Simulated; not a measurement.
# C3H8GeSi: results and run times by method

C3H8GeSi (SMILES [SiH3]C#C[CH2][GeH3]) has 13 atoms, and is taken here as neutral and with spin multiplicity 1. A run at the CCSD(T)/def2-SVP level (132 basis functions) finished in 33 s, on 2 threads of an Arm Neoverse V2.

Neighbour distances include: Ge–C 1.98 Å, Si–C 1.82 Å, C–C 1.22 to 1.44 Å, Ge–H 1.54 Å. Single points, run with an electronic-structure code. Hardware for each run: 2 threads of an Arm Neoverse V2.

| Method | Basis | Energy (hartree) | Correlation energy (hartree) | HOMO–LUMO gap (eV) | Dipole (D) | Wall time | Notes |
| --- | --- | --- | --- | --- | --- | --- | --- |
| PBE0 | def2-SVPD (186 functions) | −2484.59204 | – | 7.30 | 1.56 | 9.9 s | also forces |
| MP2 | def2-TZVPP (295 functions) | −2483.42282 | −0.86315 | – | – | 13 s | 17 frozen orbitals |
| CCSD(T) | def2-SVP (132 functions) | −2482.86823 | −0.80549 | – | – | 33 s | 17 frozen orbitals |

No ratio to PBE0/def2-SVPD is drawn for MP2/def2-TZVPP or CCSD(T)/def2-SVP, since the runs differ in settings.

Another geometry was used too. Neighbour distances include: Ge–C 1.98 Å, Si–C 1.84 Å, C–C 1.21 to 1.44 Å, Ge–H 1.49 to 1.50 Å. Single point, run with an electronic-structure code. Settings: def2-SVP (132 functions); no search from other starts. r²SCAN-D4 took 2.8 s on 2 threads of an Arm Neoverse V2. Result: energy −2485.00847 hartree, HOMO–LUMO gap 6.04 eV.

The CCSD(T)/def2-SVP run was launched with `dft run input.yaml --threads 2 --pin off --max-ram 5220MiB --events-out events.jsonl --progress --plain --runs-dir runs`.

Each time is the wall time of a single run on a shared host, where other jobs can slow it. The times of the program are those of a development build of December 2026. Unless noted, its times include a search for a lower state from other starts. The results hold for the settings shown, and need not be converged.
